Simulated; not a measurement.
# How long does HSE06 take for Pb31S33?

The system is a supercell of composition Pb31S33. A run at the HSE06 level (64 atoms, 1×1×1 shifted k mesh) needed 30 s, on one NVIDIA GB200 GPU and 8 threads of an Arm Neoverse V2. Every run below took under a minute.

Cell: 64 atoms, edges of 11.800 Å, angles of 90°, 25.67 Å³ per atom. Single point with forces, populations and analysis of states, run with an electronic-structure code. Settings: plane waves to 420 eV with PAW; a 1×1×1 shifted k mesh; no spin polarisation; symmetry off. HSE06 took 30 s on one NVIDIA GB200 GPU and 8 threads of an Arm Neoverse V2. Result: gap 1.83 eV, largest force 0.345 eV/Å.

Starting cell: 64 atoms, edges of 11.800 Å, angles of 90°, 25.67 Å³ per atom. Its atoms' positions may differ from those above. Relaxation of the atoms, computed with an electronic-structure code. Further output: populations. Settings: plane waves to 420 eV with PAW; a 1×1×1 shifted k mesh; no spin polarisation; symmetry off. PBEsol took 15 s on one NVIDIA GB200 GPU and 8 threads of an Arm Neoverse V2. Result: gap 1.09 eV.

The HSE06 run was launched with `dft run in.yaml --threads 8 --pin off --max-ram 118750MiB --runs-dir r --events-out ev --progress --plain --backend cuda --devices 0, --max-vram 170GiB`.

Each time is the wall time of a single run on a shared host, where other jobs can slow it. Other jobs may have used the GPU too. The times of the program are those of a development build of December 2026. Gaps lie between the cell's highest filled and lowest empty level on the k mesh. Results belong to these settings; their convergence is not shown here.
